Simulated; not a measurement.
# SnSiNHCl: results and run times by method

SnSiNHCl (SMILES N=[Si]=[Sn][Cl]) has 5 atoms, and is taken here as neutral and with spin multiplicity 2. A run at the r²SCAN-D4/def2-SVP level (81 basis functions) finished in 3.9 s, on 1 thread of an Intel Xeon at 2.7 GHz. Every run below took under a minute.

Neighbour distances: Sn–Cl 2.41 Å, Sn–Si 2.53 Å, Si–N 1.61 Å, N–H 1.00 Å. Single points, run with an electronic-structure code. Settings: unrestricted. Each one ran with 1 thread of an Intel Xeon at 2.7 GHz.
- r²SCAN-D4 (def2-SVP, 81 functions; no search from other starts; core potential): 3.9 s; energy −1019.06902 hartree
- HF (STO-3G, 51 functions): 10 s; energy −6757.75773 hartree

No ratio is drawn from the two times, since the runs differ in settings. ⟨S²⟩ of the unrestricted determinant reaches 1.31, against 0.75 for a pure spin state.

The r²SCAN-D4/def2-SVP run was launched with `dft run input.yaml --threads 1 --pin off --max-ram 2610MiB --events-out events.jsonl --progress --plain --runs-dir runs`.

Times are wall-clock times, each measured once on a host shared with other jobs, which makes it rough. The times of the program are those of a development build of December 2026. Unless noted, its times include a search for a lower state from other starts. The results hold for the settings shown, and need not be converged.
